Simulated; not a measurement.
BSi2H6O2Cl: results and run times by method

BSi2H6O2Cl (SMILES [SiH3]OB(Cl)O[SiH3]) has 12 atoms, and is taken here as neutral and with spin multiplicity 1. A run at the CCSD(T)/def2-TZVPP level (303 basis functions) took 7.8 min, on 4 threads of an Arm Neoverse V2. Every run below took under ten minutes.

Neighbour distances: Si–O 1.66 Å, B–Cl 1.79 Å, B–O 1.34 Å, Si–H 1.48 Å. Single points, run with an electronic-structure code. Hardware for each run: 4 threads of an Arm Neoverse V2.

Method        Basis                       Energy (hartree)  Correlation energy (hartree)  HOMO–LUMO gap (eV)  Dipole (D)  Wall time  Notes
BLYP-D4       def2-TZVPP (303 functions)  −1218.39035       –                             6.66                –           3.2 s
revPBE-D4     def2-TZVPP (303 functions)  −1218.17183       –                             6.74                –           3.2 s
B97M-V        def2-TZVPP (303 functions)  −1218.12302       –                             7.37                –           13 s
r²SCAN-D4     def2-TZVPP (303 functions)  −1218.25097       –                             7.51                0.16        8.5 s      also forces
CAM-B3LYP-D4  def2-TZVPP (303 functions)  −1218.40022       –                             11.41               –           7.5 s
HSE06-D4      def2-TZVPP (303 functions)  −1217.80108       –                             8.27                –           6.5 s
PBE0-D4       def2-TZVPP (303 functions)  −1217.83141       –                             9.05                –           6.0 s
PBE-QIDH      def2-TZVPP (303 functions)  −1217.55349       –                             –                   –           11 s       18 frozen orbitals
MP2           def2-QZVPP (561 functions)  −1216.74475       −1.07791                      –                   –           41 s       18 frozen orbitals
RPA@PBE       def2-TZVPP (303 functions)  −1217.21089       −1.66762                      –                   –           9.5 s      18 frozen orbitals
CCSD(T)       def2-TZVPP (303 functions)  −1216.71921       −1.09255                      –                   –           7.8 min    18 frozen orbitals

With matching settings and hardware, PBE-QIDH/def2-TZVPP took about 3.3 times as long as BLYP-D4/def2-TZVPP, RPA@PBE/def2-TZVPP about 3.0 times and CCSD(T)/def2-TZVPP about 150 times. No ratio to BLYP-D4/def2-TZVPP is drawn for r²SCAN-D4/def2-TZVPP or MP2/def2-QZVPP, since the runs differ in settings.

The CCSD(T)/def2-TZVPP run was launched with:
    dft run in.yaml --threads 4 --pin off --events-out ev --progress --plain --max-ram 11315MiB

Times are wall-clock times, each measured once on a shared host, where other jobs can slow it. The program was a development build of December 2026, and later builds may differ in speed. Unless noted, its times include a search for a lower state from other starts. The results hold for the settings shown, and need not be converged.
